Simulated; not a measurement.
# Timings for Mg3Cd5O8: PBEsol and HSE06

The system is a periodic cell of composition Mg3Cd5O8. A run at the HSE06+SOC level (128 atoms, 1×1×1 k mesh) took 12 min, on one NVIDIA GB200 GPU and 8 threads of an Arm Neoverse V2.

Cell: 128 atoms, space group P1, edges of 12.848 Å, angles of 60°, 11.72 Å³ per atom. Single point with forces, populations and analysis of states, run with an electronic-structure code. Settings: plane waves to 420 eV with PAW; a 1×1×1 k mesh; noncollinear spin. HSE06+SOC took 12 min on one NVIDIA GB200 GPU and 8 threads of an Arm Neoverse V2. Result: gap 1.69 eV, largest force 0.106 eV/Å.

Starting cell: 128 atoms, space group P1, edges of 12.755 Å, angles of 60°, 11.46 Å³ per atom. Relaxation of the atoms and part of the cell, run with an electronic-structure code. Further output: populations. Settings: plane waves to 420 eV with PAW; a 1×1×1 shifted k mesh; no spin polarisation. PBEsol took 8.8 s on one NVIDIA GB200 GPU and 8 threads of an Arm Neoverse V2. Result: relaxed volume 11.72 Å³/atom, gap 1.66 eV.

The HSE06+SOC run was launched with `dft run in.yaml --threads 8 --pin off --max-ram 118750MiB --runs-dir r --events-out ev --progress --plain --backend cuda --devices 0, --max-vram 170GiB`.

Each time is the wall time of a single run on a shared host, where other jobs can slow it. Other jobs may have used the GPU too. The program was a development build of December 2026, and later builds may differ in speed. With spin, its times can include a search for a lower state. Gaps are read on the k mesh, which can miss the band edges. Results belong to these settings; their convergence is not shown here.
